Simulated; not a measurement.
# C4H9BNP: results and run times by method

C4H9BNP (SMILES CC(C#N)=C[BH2-][PH3+]) has 16 atoms, and is taken here as neutral and with spin multiplicity 1. A run at the r²SCAN-D4/def2-SVP level (147 basis functions) finished in 2.3 s, on 4 threads of an Arm Neoverse V1. Every run below took under ten seconds.

Neighbour distances include: B–P 1.94 Å, C–N 1.15 Å, C–C 1.34 to 1.50 Å, B–C 1.60 Å. Single points, run with an electronic-structure code. Each one ran with 4 threads of an Arm Neoverse V1.

| Method | Basis | Energy (hartree) | Wall time | Notes |
| --- | --- | --- | --- | --- |
| r²SCAN-D4 | def2-SVP (147 functions) | −578.28486 | 2.3 s | no search from other starts |
| HF | STO-3G (48 functions) | −569.82718 | 0.20 s |  |

No ratio is drawn from the two times, since the runs differ in settings.

The r²SCAN-D4/def2-SVP run was launched with `dft run input.yaml --threads 4 --pin off --max-ram 7830MiB --events-out events.jsonl --progress --plain --runs-dir runs`.

Each time is the wall time of a single run on a host shared with other jobs, which makes it rough. The times of the program are those of a development build of December 2026. Unless noted, its times include a search for a lower state from other starts. The results hold for the settings shown, and need not be converged.
